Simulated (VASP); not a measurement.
# Timings for GdSi2: PBE, r²SCAN and more

The system is a crystal of composition GdSi2. A run at the r²SCAN level (6 atoms, 3×6×5 k mesh) finished in 54 min in VASP, with 1 MPI rank on an Intel Xeon.

Cell: 3 atoms, space group P6/mmm, edges of 4.059, 4.059 and 4.071 Å, angles of 90°, 90° and 120°, 19.37 Å³ per atom. Single points with forces, stress and populations, computed with VASP 6.6.1. Settings: spin-polarised. Each one ran with 1 MPI rank on an Intel Xeon 6975P-C (Granite Rapids).
- LDA (plane waves to 520 eV with PAW (Gd, Si); 8×8×7 mesh): 1.7 min; no gap, pressure −4.3 GPa, net moment 6.60 μB
- PBE (plane waves to 900 eV with PAW (Gd_3, Si); 16×16×14 mesh): 6.9 min; no gap, pressure 0.8 GPa, net moment 0.00 μB

No cost ratio is given, since the runs differ in settings.

Another cell: 6 atoms, space group P6/mmm, edges of 7.658, 3.829 and 4.128 Å, angles of 90°, 90° and 120°, 17.47 Å³ per atom. Single point with forces, stress and populations, run with VASP 6.6.1. Settings: plane waves to 800 eV with PAW (Gd, Si); a 3×6×5 k mesh; spin-polarised. r²SCAN took 54 min with 1 MPI rank on an Intel Xeon. Result: no gap, pressure 14.2 GPa, net moment 13.73 μB.

The time of r²SCAN includes a first step with PBE, which took 37 min.

Each step of the r²SCAN run was launched with `mpirun -np 1 vasp_std > vasp.out`.

Times are wall-clock times, each measured once on a shared host, where other jobs can slow it. The results hold for the settings shown, and need not be converged.
